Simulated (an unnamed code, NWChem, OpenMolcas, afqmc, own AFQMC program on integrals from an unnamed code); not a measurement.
# CH4BO at 10 levels of theory: results, times and hardware

CH4BO has 7 atoms, and is taken here as neutral and with spin multiplicity 2.

Neighbour distances: C–O 1.41 Å, B–O 1.32 Å, C–H 1.10 Å, B–H 1.21 Å. Single points, computed with the unnamed code. Settings: unrestricted.

| Method | Basis | Energy (hartree) | Correlation energy (hartree) | Wall time | Hardware | Notes |
| --- | --- | --- | --- | --- | --- | --- |
| PBE | def2-TZVP (117 functions) | −140.40599 | – | 1.8 s | 1 thread, AMD EPYC 7R13 (Zen 3) |  |
| r²SCAN | def2-TZVP (117 functions) | −140.50772 | – | 3.9 s | 1 thread, AMD EPYC 7R13 (Zen 3) |  |
| B3LYP | def2-TZVP (117 functions) | −140.59888 | – | 2.1 s | 1 thread, AMD EPYC 7R13 (Zen 3) |  |
| PBE0 | def2-TZVP (117 functions) | −140.41928 | – | 2.4 s | 1 thread, AMD EPYC 7R13 (Zen 3) |  |
| ωB97M-V | def2-TZVP (117 functions) | −140.52067 | – | 7.5 s | 1 thread, AMD EPYC 7R13 (Zen 3) |  |
| B2PLYP | def2-TZVP (117 functions) | −140.47075 | – | 3.1 s | 1 thread, AMD EPYC 7R13 (Zen 3) | 3 frozen orbitals |
| CCSD(T) | def2-TZVPP (149 functions) | −140.30005 | −0.53293 | 22 s | 1 × NVIDIA H100 + 1 thread, AMD EPYC 7R13 (Zen 3) | 3 frozen orbitals |
| CCSD(T) | def2-QZVPP (291 functions) | −140.33911 | −0.56496 | 39 s | 1 × NVIDIA H100 + 1 thread, AMD EPYC 7R13 (Zen 3) | 3 frozen orbitals |

No ratio to PBE/def2-TZVP is drawn for the higher levels, because of different hardware or settings or searches for a lower state.

The geometry is the same as above. Single point, computed with afqmc (an in-house AFQMC program). Settings: def2-TZVP (117 functions); unrestricted; 17 correlated electrons; integrals made beforehand. AFQMC/CISD (phaseless, with the CISD trial state; statistical error 0.33 millihartree) result: energy −140.29095 hartree.

Another geometry was used too. Neighbour distances: C–O 1.43 Å, B–O 1.32 Å, C–H 1.09 Å, B–H 1.21 Å. Single points with forces, run with NWChem 7.3.0. Settings: def2-TZVP (117 functions); unrestricted. Each run used 1 thread of an Intel Xeon Platinum 8488C (Sapphire Rapids).

| Method | Energy (hartree) | Correlation energy (hartree) | Dipole (D) | Notes |
| --- | --- | --- | --- | --- |
| PBE | −140.40414 | – | – |  |
| HF | −139.76475 | – | 2.29 |  |
| PBE0 | −140.41761 | – | – |  |
| MP2 | −140.24163 | −0.47688 | – | 3 frozen orbitals |

The geometry is the same as just above. Single points, run with OpenMolcas 26.06. Settings: def2-TZVP (117 functions); unrestricted. Each one ran with 1 thread of an AMD EPYC 9R45 (Zen 5).

| Method | Energy (hartree) | Dipole (D) | Notes |
| --- | --- | --- | --- |
| PBE | −140.40414 | 2.43 | also forces |
| r²SCAN | −140.50659 | 2.37 |  |
| HF | −139.76475 | 2.29 | also forces |
| B3LYP | −140.59718 | 2.40 | also forces |

With matching settings and hardware, B3LYP took about as long as PBE. No ratio to PBE is drawn for r²SCAN, since the runs differ in settings.

The AFQMC/CISD/def2-TZVP run was launched with `afqmc ham --method phaseless --trial cisd --walkers 1000 --populations 20 --least-time 60 --time-step 0.005 --steps-per-block 50 --equilibration-blocks 28 --max-blocks 4000 --target-error 0.00024 --factor-cut 1e-05 --start spin_pure --seed 4978 --release-times 0.24,0.51,0.99,1.5 --release-step 0.03 --release-every 4 --taylor-order 6`.

Each time is the wall time of a single run on a host shared with other jobs, which makes it rough. Other jobs may have used the GPU too. The unnamed code was a development build of December 2026, and later builds may differ in speed. Unless noted, its times include a search for a lower state from other starts. Results belong to these settings; their convergence is not shown here.
